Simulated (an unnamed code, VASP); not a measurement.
# What PBE and HSE06 cost for Al2BiAs

The system is a crystal of composition Al2BiAs. A run at the HSE06 level (8 atoms, 4×4×4 k mesh) needed 74 s in the unnamed code, on one NVIDIA H100 GPU and 2 threads of an AMD EPYC 7R13 (Zen 3).

Cell: 8 atoms, space group I-42d, edges of 7.339 Å, angles of 131.5°, 131.5° and 70.9°, 27.11 Å³ per atom. Single points with forces, stress and bands on a path, run with the unnamed code. Settings: no spin polarisation.
- PBE (plane waves to 420 eV with PAW; 6×6×6 mesh): 22 s on 2 threads of an AMD EPYC 7R13 (Zen 3); gap 0.64 eV, pressure 1.6 GPa, largest force 0.028 eV/Å
- r²SCAN (plane waves to 500 eV with PAW; 6×6×6 mesh; also fields on a grid): 25 s on 2 threads of an AMD EPYC 7R13 (Zen 3); gap 1.15 eV, pressure 0.0 GPa, largest force 0.000 eV/Å
- HSE06 (plane waves to 420 eV with PAW; 4×4×4 mesh): 74 s on one NVIDIA H100 GPU and 2 threads of an AMD EPYC 7R13 (Zen 3); gap 1.33 eV, pressure −0.2 GPa, largest force 0.048 eV/Å
- PBE0 (plane waves to 420 eV with PAW; 4×4×4 mesh; also fields on a grid): 2.0 min on one NVIDIA H100 GPU and 2 threads of an AMD EPYC 7R13 (Zen 3); gap 1.89 eV, pressure −0.3 GPa, largest force 0.052 eV/Å

No ratio to PBE is drawn for r²SCAN, HSE06 or PBE0, since the runs differ in hardware or settings.

Starting cell: 8 atoms, space group I-42d, edges of 7.408 Å, angles of 131.5°, 131.5° and 71°, 27.89 Å³ per atom. Relaxation of cell and atoms, computed with VASP 6.6.1. Settings: plane waves to 550 eV with PAW (Al, As, Bi_d); a 6×6×6 k mesh; no spin polarisation; r²SCAN. Result: relaxed volume 27.06 Å³/atom, gap 1.16 eV.

r²SCAN includes a first relaxation with PBE.

Each step of the r²SCAN (VASP) run was launched with `mpirun -np 1 vasp_std > vasp.out`.

Times are wall-clock times, each measured once on a host shared with other jobs, which makes it rough. Other jobs may have used the GPU too. The unnamed code was a development build of December 2026, and later builds may differ in speed. Gaps are read on the k mesh, which can miss the band edges. Results belong to these settings; their convergence is not shown here.
